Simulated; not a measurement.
# Os2O4: results and run times by method

Os2O4 has 6 atoms, and is taken here as neutral and with spin multiplicity 1. A run at the CCSD(T)/def2-SVP level (120 basis functions) took 40 s, on 4 threads of an Arm Neoverse V2, building on an earlier run. Every run below took under a minute.

Neighbour distances: Os–Os 2.35 Å, Os–O 1.70 to 2.02 Å. Single points, computed with an electronic-structure code. Settings: no search from other starts; core potential; started from an earlier run. Each run used 4 threads of an Arm Neoverse V2.

| Method | Basis | Energy (hartree) | Correlation energy (hartree) | HOMO–LUMO gap (eV) | Dipole (D) | Wall time | Notes |
| --- | --- | --- | --- | --- | --- | --- | --- |
| PBE-D4 | def2-TZVP (204 functions) | −482.31701 | – | 0.67 | 1.58 | 2.2 s | also forces |
| B97M-V | def2-TZVP (204 functions) | −482.33890 | – | 1.08 | – | 8.5 s |  |
| r²SCAN-D4 | def2-TZVP (204 functions) | −482.42927 | – | 1.03 | – | 4.3 s |  |
| HSE06-D4 | def2-TZVP (204 functions) | −482.08579 | – | 2.14 | – | 2.7 s |  |
| PBE0-D4 | def2-TZVP (204 functions) | −482.09729 | – | 2.93 | – | 3.4 s |  |
| PBE-QIDH | def2-TZVP (204 functions) | −481.74957 | – | – | – | 6.5 s | 4 frozen orbitals |
| MP2 | def2-TZVP (204 functions) | −481.18858 | −2.04541 | – | – | 4.5 s | 4 frozen orbitals |
| CCSD(T) | def2-SVP (120 functions) | −480.37099 | −1.67205 | – | – | 40 s | 4 frozen orbitals |

No ratio to PBE-D4/def2-TZVP is drawn for the higher levels, since the runs differ in settings.

The CCSD(T)/def2-SVP run was launched with `dft run in.yaml --threads 4 --pin off --events-out ev --progress --plain --max-ram 4787MiB`.

Each time is the wall time of a single run on a host shared with other jobs, which makes it rough. The times of the program are those of a development build of December 2026. The results hold for the settings shown, and need not be converged.
